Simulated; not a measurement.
# What PBE and PBE0 cost for Ga2H6O2

Ga2H6O2 has 10 atoms, and is taken here with a charge of −1 and with spin multiplicity 2. A run at the PBE0-D4/def2-TZVPD level (242 basis functions) finished in 22 s, on 2 threads of an Arm Neoverse V2, building on an earlier run. Every run below took under a minute.

Neighbour distances: Ga–O 1.97 Å, Ga–H 1.58 Å, O–H 0.97 Å. Single points, run with an electronic-structure code. Settings: def2-TZVPD (242 functions); unrestricted; no search from other starts; started from an earlier run. Hardware for each run: 2 threads of an Arm Neoverse V2.
- PBE-D4: 12 s; energy −4003.16374 hartree
- r²SCAN-D4: 55 s; energy −4003.81890 hartree
- PBE0-D4: 22 s; energy −4003.24163 hartree

No ratio to PBE-D4 is drawn for r²SCAN-D4 or PBE0-D4, because of a start from an earlier run. The highest filled level lies above zero in at least one run, where the extra charge is then held only by the finite basis.

The PBE0-D4 run was launched with `dft run in.yaml --threads 2 --pin off --events-out ev --progress --plain --max-ram 4352MiB`.

Times are wall-clock times, each measured once on a host shared with other jobs, which makes it rough. The times of the program are those of a development build of December 2026. Results belong to these settings; their convergence is not shown here.
